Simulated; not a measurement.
C4H7B at 8 levels of theory: results, times and hardware

C4H7B has 12 atoms, and is taken here as neutral and with spin multiplicity 1. A run at the CCSD(T)/def2-TZVPP level (253 basis functions) took 2.2 min, on 4 threads of an Arm Neoverse V1. Every run below took under five minutes.

Neighbour distances: C–C 1.24 to 1.45 Å, B–C 1.68 to 1.85 Å, C–H 1.09 Å, B–H 1.20 Å. Single points, run with an electronic-structure code. Each run used 4 threads of an Arm Neoverse V1.

Method     Basis                       Energy (hartree)  Correlation energy (hartree)  HOMO–LUMO gap (eV)  Dipole (D)  Wall time  Notes
PBE-D4     def2-TZVPP (253 functions)  −181.21907        –                             5.18                2.00        2.6 s      also forces
r²SCAN-D4  def2-TZVPP (253 functions)  −181.35616        –                             5.65                2.03        4.8 s      also forces
B3LYP-D4   def2-TZVPP (253 functions)  −181.49263        –                             6.94                2.02        4.1 s      also forces
PBE0-D4    def2-TZVPP (253 functions)  −181.24448        –                             7.38                –           2.6 s
ωB97X-V    def2-TZVPP (253 functions)  −181.41520        –                             11.91               –           7.5 s
B2PLYP     def2-TZVPP (253 functions)  −181.29381        –                             –                   –           5.5 s      5 frozen orbitals
MP2        def2-QZVPP (495 functions)  −181.02899        −0.82004                      –                   –           24 s       5 frozen orbitals
CCSD(T)    def2-TZVPP (253 functions)  −181.04633        −0.84560                      –                   –           2.2 min    5 frozen orbitals

On like hardware and at like settings, r²SCAN-D4/def2-TZVPP took about 1.9 times as long as PBE-D4/def2-TZVPP, and B3LYP-D4/def2-TZVPP about 1.6 times. No ratio to PBE-D4/def2-TZVPP is drawn for the other higher levels, since the runs differ in settings.

The CCSD(T)/def2-TZVPP run was launched with:
    dft run in.yaml --threads 4 --pin off --events-out ev --progress --plain --max-ram 10444MiB

Times are wall-clock times, each measured once on a host shared with other jobs, which makes it rough. The times of the program are those of a development build of December 2026. Unless noted, its times include a search for a lower state from other starts. The results hold for the settings shown, and need not be converged.
